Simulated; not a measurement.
# What PBE and CCSD(T) cost for AlIF2

AlIF2 has 4 atoms, and is taken here with a charge of +1 and with spin multiplicity 2. A run at the CCSD(T)/def2-QZVPP level (266 basis functions) finished in 17 s, on one NVIDIA H100 GPU and 2 threads of an AMD EPYC 7R13 (Zen 3). Every run below took under a minute.

Neighbour distances: Al–I 2.43 Å, Al–F 1.63 Å. Single points, run with an electronic-structure code. Settings: unrestricted; core potential.

| Method | Basis | Energy (hartree) | Correlation energy (hartree) | Wall time | Hardware | Notes |
| --- | --- | --- | --- | --- | --- | --- |
| PBE-D4 | def2-TZVPP (154 functions) | −739.41349 | – | 9.5 s | 2 threads, AMD EPYC 7R13 (Zen 3) |  |
| r²SCAN-D4 | def2-TZVPP (154 functions) | −739.75769 | – | 22 s | 2 threads, AMD EPYC 7R13 (Zen 3) |  |
| B3LYP-D4 | def2-TZVPP (154 functions) | −739.86531 | – | 12 s | 2 threads, AMD EPYC 7R13 (Zen 3) |  |
| PBE0-D4 | def2-TZVPP (154 functions) | −739.45468 | – | 9.0 s | 2 threads, AMD EPYC 7R13 (Zen 3) |  |
| ωB97M-V | def2-TZVPP (154 functions) | −739.67226 | – | 31 s | 2 threads, AMD EPYC 7R13 (Zen 3) |  |
| B2PLYP | def2-TZVPP (154 functions) | −739.36590 | – | 12 s | 2 threads, AMD EPYC 7R13 (Zen 3) | 11 frozen orbitals |
| CCSD(T) | def2-TZVPP (154 functions) | −738.44958 | −1.03021 | 5.5 s | 1 × NVIDIA H100 + 2 threads, AMD EPYC 7R13 (Zen 3) | 11 frozen orbitals |
| CCSD(T) | def2-QZVPP (266 functions) | −738.67415 | −1.23542 | 17 s | 1 × NVIDIA H100 + 2 threads, AMD EPYC 7R13 (Zen 3) | 11 frozen orbitals |

No ratio to PBE-D4/def2-TZVPP is drawn for the higher levels, because of different hardware or settings or searches for a lower state.

The CCSD(T)/def2-QZVPP run was launched with `dft run in.yaml --threads 2 --pin off --events-out ev --progress --plain --max-ram 31744MiB --backend cuda --devices 0, --max-vram 18GiB`.

Times are wall-clock times, each measured once on a shared host, where other jobs can slow it. Other jobs may have used the GPU too. The times of the program are those of a development build of December 2026. Unless noted, its times include a search for a lower state from other starts. Results belong to these settings; their convergence is not shown here.
